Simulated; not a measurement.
How long does CCSD(T) take for Ga2H3OCl?

Ga2H3OCl has 7 atoms, and is taken here as neutral and with spin multiplicity 1. A run at the CCSD(T)/def2-SVP level (111 basis functions) took 6.9 s, on 2 threads of an Intel Xeon 6975P-C (Granite Rapids). Every run below took under ten seconds.

Neighbour distances: Ga–Cl 2.34 to 2.57 Å, Ga–O 1.95 to 2.01 Å, Ga–H 1.56 Å, O–H 0.96 Å. Single points, computed with an electronic-structure code. Hardware for each run: 2 threads of an Intel Xeon 6975P-C (Granite Rapids).

Method   Basis                       Energy (hartree)  Correlation energy (hartree)  HOMO–LUMO gap (eV)  Dipole (D)  Wall time  Notes
PBE0     def2-TZVPD (221 functions)  −4386.36281       –                             5.73                3.11        6.0 s      also forces
MP2      def2-TZVPP (211 functions)  −4383.65670       −0.87828                      –                   –           3.9 s      24 frozen orbitals
CCSD(T)  def2-SVP (111 functions)    −4382.80523       −0.77295                      –                   –           6.9 s      24 frozen orbitals

No ratio to PBE0/def2-TZVPD is drawn for MP2/def2-TZVPP or CCSD(T)/def2-SVP, since the runs differ in settings.

Another geometry was used too. Neighbour distances: Ga–Cl 2.21 to 2.54 Å, Ga–O 1.96 to 2.16 Å, Ga–H 1.55 Å, O–H 0.96 Å. Single point, run with an electronic-structure code. Settings: def2-SVP (111 functions); no search from other starts. r²SCAN-D4 took 1.2 s on 2 threads of an Intel Xeon 6975P-C (Granite Rapids). Result: energy −4386.27421 hartree, HOMO–LUMO gap 4.52 eV.

The CCSD(T)/def2-SVP run was launched with:
    dft run input.yaml --threads 2 --pin off --max-ram 4350MiB --events-out events.jsonl --progress --plain --runs-dir runs

Times are wall-clock times, each measured once on a host shared with other jobs, which makes it rough. The program was a development build of December 2026, and later builds may differ in speed. Unless noted, its times include a search for a lower state from other starts. The results hold for the settings shown, and need not be converged.
